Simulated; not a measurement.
# How long does CCSD(T) take for C4H3BrN2O?

C4H3BrN2O (SMILES O=Cc1[nH]ncc1Br) has 11 atoms, and is taken here as neutral and with spin multiplicity 1. A run at the CCSD(T)/def2-SVP level (145 basis functions) took 84 s, on 2 threads of an Arm Neoverse V2. Every run below took under five minutes.

Neighbour distances include: C–Br 1.88 Å, C–O 1.21 Å, N–N 1.33 Å, C–N 1.34 to 1.36 Å. Single points, computed with an electronic-structure code. Each run used 2 threads of an Arm Neoverse V2.
- MP2 (def2-TZVPP, 307 functions; 16 frozen orbitals): 20 s; energy −2911.01074 hartree, correlation energy −1.53280 hartree
- CCSD(T) (def2-SVP, 145 functions; 16 frozen orbitals): 84 s; energy −2910.09854 hartree, correlation energy −1.32371 hartree

No ratio is drawn from the two times, since the runs differ in settings.

Another geometry was used too. Neighbour distances include: C–Br 1.87 Å, C–O 1.20 Å, N–N 1.32 Å, C–N 1.32 to 1.36 Å. Single point, computed with an electronic-structure code. Settings: def2-SVP (145 functions); no search from other starts. r²SCAN-D4 took 4.2 s on 2 threads of an Arm Neoverse V2. Result: energy −2912.32717 hartree, HOMO–LUMO gap 3.56 eV.

The CCSD(T)/def2-SVP run was launched with `dft run input.yaml --threads 2 --pin off --max-ram 5220MiB --events-out events.jsonl --progress --plain --runs-dir runs`.

Times are wall-clock times, each measured once on a shared host, where other jobs can slow it. The times of the program are those of a development build of December 2026. Unless noted, its times include a search for a lower state from other starts. The results hold for the settings shown, and need not be converged.
